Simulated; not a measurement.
What PBEsol and r²SCAN cost for Ga30SbAs32

The system is a supercell of composition Ga30SbAs32 with a charge of +1 per cell. A run at the r²SCAN level (63 atoms, 1×1×1 shifted k mesh) took 5.0 s, on one NVIDIA GB200 GPU and 8 threads of an Arm Neoverse V2. Every run below took under ten seconds.

Cell: 63 atoms, edges of 11.320 Å, angles of 90°, 23.02 Å³ per atom. Single point with forces, populations and analysis of states, computed with an electronic-structure code. Settings: plane waves to 500 eV with PAW; a 1×1×1 shifted k mesh; no spin polarisation; symmetry off. r²SCAN took 5.0 s on one NVIDIA GB200 GPU and 8 threads of an Arm Neoverse V2. Result: gap 0.13 eV, largest force 0.249 eV/Å.

Starting cell: 63 atoms, edges of 11.320 Å, angles of 90°, 23.02 Å³ per atom. Its atoms' positions may differ from those above. Relaxation of the atoms, run with an electronic-structure code. Further output: populations. Settings: plane waves to 420 eV with PAW; a 1×1×1 shifted k mesh; no spin polarisation; symmetry off. PBEsol took 6.8 s on one NVIDIA GB200 GPU and 8 threads of an Arm Neoverse V2. Result: no gap.

The r²SCAN run was launched with:
    dft run in.yaml --threads 8 --pin off --max-ram 118750MiB --runs-dir r --events-out ev --progress --plain --backend cuda --devices 0, --max-vram 170GiB

Times are wall-clock times, each measured once on a host shared with other jobs, which makes it rough. Other jobs may have used the GPU too. The times of the program are those of a development build of December 2026. Gaps lie between the cell's highest filled and lowest empty level on the k mesh. The 1×1×1 mesh is coarse, and a denser one would cost more. Results belong to these settings; their convergence is not shown here.
